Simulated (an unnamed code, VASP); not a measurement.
# GeH2: results and run times by method

The system is a crystal of composition GeH2. A relaxation of cell and atoms at the r²SCAN level (3 atoms, 15×15×7 k mesh) took 45 s in the unnamed code, on 1 thread of an Intel Xeon Platinum 8488C (Sapphire Rapids).

Starting cell: 3 atoms, space group P-6m2, edges of 2.704, 2.704 and 5.272 Å, angles of 90°, 90° and 120°, 11.12 Å³ per atom. Relaxation of cell and atoms, run with the unnamed code. Further output: fields on a grid. Settings: plane waves to 500 eV with PAW; a 15×15×7 k mesh; no spin polarisation. r²SCAN took 45 s on 1 thread of an Intel Xeon Platinum 8488C (Sapphire Rapids). Result: relaxed volume 11.57 Å³/atom, no gap.

Another cell: 3 atoms, space group P-6m2, edges of 2.705, 2.705 and 4.382 Å, angles of 90°, 90° and 60°, 9.26 Å³ per atom. Single point with forces, stress and fields on a grid, run with VASP 6.6.1. Settings: plane waves to 500 eV with PAW (Ge_d, H); a 14×14×8 k mesh; no spin polarisation; PBE. Result: no gap, pressure 18.2 GPa, largest force 0.252 eV/Å.

The r²SCAN run was launched with `dft run input.yaml --threads 1 --pin off --max-ram 3072MiB --backend cpu --events-out ev --progress --plain --runs-dir out`.

Times are wall-clock times, each measured once on a host shared with other jobs, which makes it rough. The times of the unnamed code are those of a development build of December 2026. The results hold for the settings shown, and need not be converged.
